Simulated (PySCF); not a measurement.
# The cost of calculations on C4H3O

C4H3O (SMILES C#CC(=C)[O-]) has 8 atoms, and is taken here with a charge of −1 and with spin multiplicity 1. A TDDFT calculation at the PBE0/def2-SVPD level (127 basis functions) took 8.7 s in PySCF, on 1 thread of an Arm Neoverse V1.

Neighbour distances: C–O 1.27 Å, C–C 1.20 to 1.46 Å, C–H 1.05 to 1.08 Å. TDDFT calculation with polarisability and fields on a grid, computed with PySCF 2.14.0 (with in-house routines). Settings: def2-SVPD (127 functions); density fitting. PBE0 (6 singlets and 2 triplets) took 8.7 s on 1 thread of an Arm Neoverse V1. Result: lowest singlet excitation 3.99 eV, HOMO–LUMO gap 4.84 eV.

Another geometry was used too. Neighbour distances: C–O 1.26 Å, C–C 1.22 to 1.48 Å, C–H 1.07 to 1.09 Å. Single point, computed with PySCF 2.14.0 (with in-house routines). Settings: ma-def2-TZVP (193 functions); density fitting. ωB97X-D3(BJ) took 5.7 s on 1 thread of an Arm Neoverse V1. Result: energy −229.55624 hartree, HOMO–LUMO gap 6.24 eV.

Each time is the wall time of a single run on a shared host, where other jobs can slow it. The results hold for the settings shown, and need not be converged.
